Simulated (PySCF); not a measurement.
# Timings for C3H3O3S: PBE0 and HSE06

C3H3O3S (SMILES C#CCS(=O)(=O)[O-]) has 10 atoms, and is taken here with a charge of −1 and with spin multiplicity 1. An NMR calculation at the HSE06/6-311G** level (152 basis functions) took 25 s in PySCF, on 1 thread of an Arm Neoverse V1. Every run below took under a minute.

Neighbour distances: S–O 1.46 Å, C–S 1.87 Å, C–C 1.20 to 1.42 Å, C–H 1.05 to 1.09 Å. NMR calculations, run with PySCF 2.14.0 (with in-house routines). Settings: density fitting.
- HSE06 (6-311G**, 152 functions): 25 s on 1 thread of an Arm Neoverse V1; mean C shielding 121.3 ppm, mean H shielding 30.00 ppm, HOMO–LUMO gap 6.07 eV
- PBE0 (pcSseg-1, 141 functions): 31 s on 1 thread of an Intel Xeon at 2.5 GHz; mean C shielding 117.3 ppm, mean H shielding 29.45 ppm, HOMO–LUMO gap 6.77 eV

No ratio is drawn from the two times, since the runs differ in hardware and settings.

Each time is the wall time of a single run on a host shared with other jobs, which makes it rough. The results hold for the settings shown, and need not be converged.
